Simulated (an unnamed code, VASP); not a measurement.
# How long does HSE06 take for Si36C35?

The system is a supercell of composition Si36C35 with a charge of +2 per cell. A run at the HSE06 level (71 atoms, 2×2×2 k mesh) needed 12 min in the unnamed code, on 8 threads of an AMD EPYC (Zen 3).

Cell: 71 atoms, edges of 9.219, 9.219 and 10.053 Å, angles of 90°, 90° and 120°, 10.42 Å³ per atom. Single point with forces, computed with the unnamed code. Settings: plane waves to 420 eV with PAW; a 2×2×2 k mesh; no spin polarisation. HSE06 took 12 min on 8 threads of an AMD EPYC (Zen 3). Result: gap 2.35 eV, largest force 0.254 eV/Å.

The cell is the same as above. Single point with forces and stress, computed with VASP 6.6.1. Settings: plane waves to 520 eV with PAW (C, Si); a 2×2×2 k mesh; no spin polarisation; PBE. Result: largest force 0.021 eV/Å.

The HSE06 run was launched with `dft run input.yaml --threads 8 --pin off --max-ram 32768MiB --backend cpu --events-out ev --progress --plain --runs-dir out`.

Each time is the wall time of a single run on a host shared with other jobs, which makes it rough. The unnamed code was a development build of December 2026, and later builds may differ in speed. Gaps lie between the cell's highest filled and lowest empty level on the k mesh. Results belong to these settings; their convergence is not shown here.
